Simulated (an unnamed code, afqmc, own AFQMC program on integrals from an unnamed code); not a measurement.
# WCl: results and run times by method

WCl has 2 atoms, and is taken here as neutral and with spin multiplicity 4, which need not be its ground state. A run at the CCSDT(Q)/def2-SVP level (50 basis functions) finished in 92 s in the unnamed code, on 1 thread of an Arm Neoverse V2.

Neighbour distances: W–Cl 2.23 Å. Single points, computed with the unnamed code. Settings: core potential.

| Method | Basis | Energy (hartree) | Correlation energy (hartree) | Wall time | Hardware | Notes |
| --- | --- | --- | --- | --- | --- | --- |
| PBE | def2-SVP (50 functions) | −526.88749 | – | 16 s | 1 thread, Arm Neoverse V2 | unrestricted |
| r²SCAN | def2-SVP (50 functions) | −527.05301 | – | 45 s | 1 thread, Arm Neoverse V2 | unrestricted |
| HF | def2-SVP (50 functions) | −525.71245 | – | 3.4 s | 1 thread, Arm Neoverse V2 | unrestricted |
| B3LYP | def2-SVP (50 functions) | −527.07872 | – | 8.5 s | 1 thread, Arm Neoverse V2 | unrestricted |
| HSE06 | def2-SVP (50 functions) | −526.87166 | – | 12 s | 1 thread, Arm Neoverse V2 | unrestricted |
| PBE0 | def2-SVP (50 functions) | −526.87985 | – | 8.5 s | 1 thread, Arm Neoverse V2 | unrestricted |
| B2PLYP | def2-SVP (50 functions) | −526.68513 | – | 13 s | 1 thread, Arm Neoverse V2 | 9 frozen orbitals; unrestricted |
| MP2 | def2-TZVPP (98 functions) | −526.18284 | −0.29618 | 28 s | 1 thread, Arm Neoverse N1 | 9 frozen orbitals; unrestricted |
| RPA@PBE | def2-SVP (50 functions) | −526.07041 | −0.39196 | 17 s | 1 thread, Arm Neoverse V2 | 9 frozen orbitals; unrestricted |
| CCSD(T) | def2-SVP (50 functions) | −525.95475 | −0.26470 | 19 s | 1 thread, Arm Neoverse V2 | 9 frozen orbitals; restricted open-shell |
| CCSD(T) | def2-TZVPP (98 functions) | −526.22353 | −0.36297 | 69 s | 1 × NVIDIA H100 + 2 threads, AMD EPYC 7R13 (Zen 3) | 9 frozen orbitals; restricted open-shell; also forces |
| CCSDT(Q) | def2-SVP (50 functions) | −525.95752 | −0.26747 | 92 s | 1 thread, Arm Neoverse V2 | 9 frozen orbitals; restricted open-shell |

No ratio to PBE/def2-SVP is drawn for the higher levels, because of different hardware or settings or searches for a lower state. ⟨S²⟩ of the unrestricted determinant reaches 4.58, against 3.75 for a pure spin state. CCSDT(Q)/def2-SVP lies 2.77 millihartree below CCSD(T)/def2-SVP. The T1 diagnostic reaches 0.055, so coupled cluster is less dependable here than usual.

The geometry is the same as above. Single points, computed with afqmc (an in-house AFQMC program). Settings: restricted open-shell; 13 correlated electrons; integrals made beforehand.

| Method | Basis | Energy (hartree) | Hardware | Notes |
| --- | --- | --- | --- | --- |
| AFQMC/HF | def2-SVP (50 functions) | −525.94801 | 1 thread, Intel Xeon 6975P-C (Granite Rapids) | phaseless, with the HF trial state; statistical error 2.78 millihartree |
| AFQMC/HF | def2-TZVP (77 functions) | −526.19413 | 1 × NVIDIA H100 + 2 threads, AMD EPYC 7R13 (Zen 3) | phaseless, with the HF trial state; statistical error 1.03 millihartree |

The CCSDT(Q)/def2-SVP run was launched with `dft run in.yaml --threads 1 --pin off --events-out ev --progress --plain --max-ram 2393MiB`.

Each time is the wall time of a single run on a host shared with other jobs, which makes it rough. Other jobs may have used the GPU too. The times of the unnamed code are those of a development build of December 2026. Unless noted, its times include a search for a lower state from other starts. The results hold for the settings shown, and need not be converged.
